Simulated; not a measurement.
# What HF and r²SCAN cost for C6H4Si

C6H4Si (SMILES [CH][C][CH+][C+]([SiH-2])[C][CH]) has 11 atoms, and is taken here as neutral and with spin multiplicity 1. A run at the r²SCAN-D4/def2-SVP level (122 basis functions) finished in 1.9 s, on 2 threads of an Arm Neoverse V2. Every run below took under ten seconds.

Neighbour distances: Si–C 1.90 Å, C–C 1.20 to 1.41 Å, Si–H 1.49 Å, C–H 1.05 to 1.08 Å. Single points, run with an electronic-structure code. Hardware for each run: 2 threads of an Arm Neoverse V2.

| Method | Basis | Energy (hartree) | HOMO–LUMO gap (eV) | Wall time | Notes |
| --- | --- | --- | --- | --- | --- |
| r²SCAN-D4 | def2-SVP (122 functions) | −519.87114 | 1.78 | 1.9 s | no search from other starts |
| HF | STO-3G (43 functions) | −512.07760 | – | 0.18 s |  |

No cost ratio is given, since the runs differ in settings.

The r²SCAN-D4/def2-SVP run was launched with `dft run input.yaml --threads 2 --pin off --max-ram 5220MiB --events-out events.jsonl --progress --plain --runs-dir runs`.

Each time is the wall time of a single run on a shared host, where other jobs can slow it. The program was a development build of December 2026, and later builds may differ in speed. Unless noted, its times include a search for a lower state from other starts. Results belong to these settings; their convergence is not shown here.
